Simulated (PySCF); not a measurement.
# What ωB97X-D and PBE0 cost for C4H10BP

C4H10BP (SMILES [BH3-][PH+]1C=CCC1) has 16 atoms, and is taken here as neutral and with spin multiplicity 1. An NMR calculation at the PBE0/pcSseg-1 level (159 basis functions) finished in 20 s in PySCF, on 1 thread of an Intel Xeon Platinum 8488C (Sapphire Rapids). Every run below took under a minute.

Neighbour distances include: C–P 1.84 to 1.86 Å, B–P 1.87 Å, C–C 1.32 to 1.59 Å, P–H 1.44 Å. TDDFT calculation with polarisability, run with PySCF 2.14.0 (with in-house routines). Settings: def2-SVPD (204 functions); density fitting. ωB97X-D (5 singlets and 2 triplets) took 31 s on 1 thread of an Intel Xeon Platinum 8488C (Sapphire Rapids). Result: lowest singlet excitation 6.70 eV, HOMO–LUMO gap 10.70 eV.

The geometry is the same as above. NMR calculation with field gradients, run with PySCF 2.14.0 (with in-house routines). Settings: pcSseg-1 (159 functions); density fitting. PBE0 took 20 s on 1 thread of an Intel Xeon Platinum 8488C (Sapphire Rapids). Result: mean C shielding 92.7 ppm, mean H shielding 28.00 ppm, HOMO–LUMO gap 7.06 eV.

Times are wall-clock times, each measured once on a shared host, where other jobs can slow it. Results belong to these settings; their convergence is not shown here.
